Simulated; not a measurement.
# The cost of calculations on CH2AlFOSeSi

CH2AlFOSeSi (SMILES O=[C]1[AlH][Se][SiH]1F) has 8 atoms, and is taken here as neutral and with spin multiplicity 1. A run at the CCSD(T)/def2-TZVPP level (253 basis functions) needed 5.3 min, on 4 threads of an Arm Neoverse V1. Every run below took under ten minutes.

Neighbour distances include: Si–Se 2.27 Å, Al–Se 2.33 Å, Si–F 1.60 Å, Si–C 1.97 Å. Single points, run with an electronic-structure code. Hardware for each run: 4 threads of an Arm Neoverse V1.

| Method | Basis | Energy (hartree) | Correlation energy (hartree) | HOMO–LUMO gap (eV) | Dipole (D) | Wall time | Notes |
| --- | --- | --- | --- | --- | --- | --- | --- |
| BLYP-D4 | def2-TZVPP (253 functions) | −3148.09918 | – | 1.37 | – | 3.4 s |  |
| revPBE-D4 | def2-TZVPP (253 functions) | −3147.70998 | – | 1.33 | – | 3.4 s |  |
| B97M-V | def2-TZVPP (253 functions) | −3147.43935 | – | 1.73 | – | 14 s |  |
| r²SCAN-D4 | def2-TZVPP (253 functions) | −3147.90758 | – | 1.58 | 1.71 | 6.5 s | also forces |
| HSE06-D4 | def2-TZVPP (253 functions) | −3147.31473 | – | 2.62 | – | 6.0 s |  |
| PBE0-D4 | def2-TZVPP (253 functions) | −3147.33327 | – | 3.39 | – | 5.5 s |  |
| ωB97X-V | def2-TZVPP (253 functions) | −3147.68362 | – | 7.70 | – | 13 s |  |
| PBE-QIDH | def2-TZVPP (253 functions) | −3146.80240 | – | – | – | 9.5 s | 22 frozen orbitals |
| MP2 | def2-QZVPP (460 functions) | −3145.76315 | −1.44798 | – | – | 32 s | 22 frozen orbitals |
| RPA@PBE | def2-TZVPP (253 functions) | −3145.83399 | −1.68434 | – | – | 8.5 s | 22 frozen orbitals |
| CCSD(T) | def2-TZVPP (253 functions) | −3145.38608 | −1.14365 | – | – | 5.3 min | 22 frozen orbitals |

At the same numerical settings on the same kind of machine, PBE-QIDH/def2-TZVPP took about 2.8 times as long as BLYP-D4/def2-TZVPP, RPA@PBE/def2-TZVPP about 2.5 times and CCSD(T)/def2-TZVPP about 94 times. No ratio to BLYP-D4/def2-TZVPP is drawn for r²SCAN-D4/def2-TZVPP or MP2/def2-QZVPP, since the runs differ in settings.

The CCSD(T)/def2-TZVPP run was launched with `dft run in.yaml --threads 4 --pin off --events-out ev --progress --plain --max-ram 10444MiB`.

Each time is the wall time of a single run on a shared host, where other jobs can slow it. The program was a development build of December 2026, and later builds may differ in speed. Unless noted, its times include a search for a lower state from other starts. Results belong to these settings; their convergence is not shown here.
